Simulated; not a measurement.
# MgH2S2: results and run times by method

MgH2S2 (SMILES [MgH][S]S) has 5 atoms, and is taken here as neutral and with spin multiplicity 3, which need not be its ground state. A run at the r²SCAN-D4/def2-SVP level (64 basis functions) finished in 2.6 s, on 2 threads of an Arm Neoverse V1. Every run below took under ten seconds.

Neighbour distances: S–S 2.21 Å, Mg–S 2.38 Å, S–H 1.33 Å, Mg–H 1.66 Å. Single points, run with an electronic-structure code. Settings: unrestricted. Hardware for each run: 2 threads of an Arm Neoverse V1.
- r²SCAN-D4 (def2-SVP, 64 functions; no search from other starts): 2.6 s; energy −997.19928 hartree
- HF (STO-3G, 29 functions): 0.34 s; energy −984.50890 hartree

No ratio is drawn from the two times, since the runs differ in settings.

The r²SCAN-D4/def2-SVP run was launched with `dft run input.yaml --threads 2 --pin off --max-ram 5220MiB --events-out events.jsonl --progress --plain --runs-dir runs`.

Times are wall-clock times, each measured once on a shared host, where other jobs can slow it. The program was a development build of December 2026, and later builds may differ in speed. Unless noted, its times include a search for a lower state from other starts. Results belong to these settings; their convergence is not shown here.
